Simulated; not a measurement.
Timings for C4Si: LDA, CCSD(T) and more

C4Si has 5 atoms, and is taken here as neutral and with spin multiplicity 1. A run at the CCSD(T)/def2-TZVPP level (166 basis functions) took 6.5 s, on 4 threads of an Intel Xeon 6975P-C (Granite Rapids), building on an earlier run. Every run below took under a minute.

Neighbour distances: Si–C 1.71 Å, C–C 1.28 to 1.31 Å. Single points, run with an electronic-structure code. Settings: no search from other starts. Each one ran with 4 threads of an Intel Xeon 6975P-C (Granite Rapids).

Method     Basis                       Energy (hartree)  Correlation energy (hartree)  HOMO–LUMO gap (eV)  Wall time  Notes
LDA        def2-TZVP (161 functions)   −439.18557        –                             1.86                0.40 s     started from an earlier run
BLYP-D4    def2-TZVP (161 functions)   −441.73280        –                             2.11                0.55 s     started from an earlier run
r²SCAN-D4  def2-TZVP (161 functions)   −441.62068        –                             2.48                0.90 s     started from an earlier run
HF         STO-3G (29 functions)       −434.89464        –                             9.07                0.10 s
PBE0-D4    def2-TZVP (161 functions)   −441.42125        –                             3.77                0.85 s     started from an earlier run
MP2        def2-TZVP (161 functions)   −440.88742        −0.67120                      –                   0.80 s     9 frozen orbitals; started from an earlier run
RPA@PBE    def2-TZVP (161 functions)   −441.23572        −1.07442                      –                   1.2 s      9 frozen orbitals; started from an earlier run
CCSD(T)    def2-TZVPP (166 functions)  −440.94344        −0.72718                      –                   6.5 s      9 frozen orbitals; started from an earlier run

No ratio to LDA/def2-TZVP is drawn for the higher levels, because of different settings or a start from an earlier run.

Neighbour distances at the start: Si–C 1.72 Å, C–C 1.29 to 1.31 Å. Geometry optimisations, run with an electronic-structure code.

Method     Basis                       Energy (hartree)  Dipole (D)  Wall time  Hardware                    Notes
LDA        def2-SVP (74 functions)     −438.91454        5.77        2.4 s      2 threads, Arm Neoverse V2
r²SCAN-D4  def2-TZVPP (166 functions)  −441.62131        6.00        9.7 s      4 threads, Arm Neoverse V2
B3LYP-D4   def2-TZVPP (166 functions)  −441.77163        6.44        7.2 s      4 threads, Arm Neoverse V2
B2PLYP     def2-TZVPP (166 functions)  −441.49689        –           57 s       4 threads, Arm Neoverse N1  9 frozen orbitals

No ratio to LDA/def2-SVP is drawn for r²SCAN-D4/def2-TZVPP, B3LYP-D4/def2-TZVPP or B2PLYP/def2-TZVPP, since the runs differ in hardware and settings.

The CCSD(T)/def2-TZVPP run was launched with:
    dft run in.yaml --threads 4 --pin off --events-out ev --progress --plain --max-ram 4787MiB

Each time is the wall time of a single run on a shared host, where other jobs can slow it. The program was a development build of December 2026, and later builds may differ in speed. Unless noted, its times include a search for a lower state from other starts. The results hold for the settings shown, and need not be converged.
